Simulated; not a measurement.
# What PBE and r²SCAN cost for Zn18S17F

The system is a supercell of composition Zn18S17F. A run at the r²SCAN level (36 atoms, 3×3×1 k mesh) finished in 4.2 min, on 4 threads of an Arm Neoverse V2.

Starting cell: 36 atoms, edges of 6.603, 6.603 and 18.690 Å, angles of 90°, 90° and 120°, 19.60 Å³ per atom. Relaxation of the atoms, computed with an electronic-structure code. Further output: populations, fields on a grid and field gradients. Settings: plane waves to 420 eV with PAW; a 3×3×1 k mesh; spin-polarised. PBE took 14 min on 4 threads of an Arm Neoverse V2. Result: no gap, net moment 0.78 μB.

Cell: 36 atoms, edges of 6.603, 6.603 and 18.690 Å, angles of 90°, 90° and 120°, 19.60 Å³ per atom. Its atoms' positions may differ from those above. Single point with forces, stress, populations and field gradients, run with an electronic-structure code. Settings: plane waves to 500 eV with PAW; a 3×3×1 k mesh; spin-polarised. r²SCAN took 4.2 min on 4 threads of an Arm Neoverse V2. Result: no gap, pressure −0.7 GPa, largest force 0.206 eV/Å, net moment 0.78 μB.

The r²SCAN run was launched with `dft run input.yaml --threads 4 --pin off --max-ram 10240MiB --backend cpu --events-out ev --progress --plain --runs-dir out`.

Times are wall-clock times, each measured once on a host shared with other jobs, which makes it rough. The program was a development build of December 2026, and later builds may differ in speed. With spin, its times can include a search for a lower state. Results belong to these settings; their convergence is not shown here.
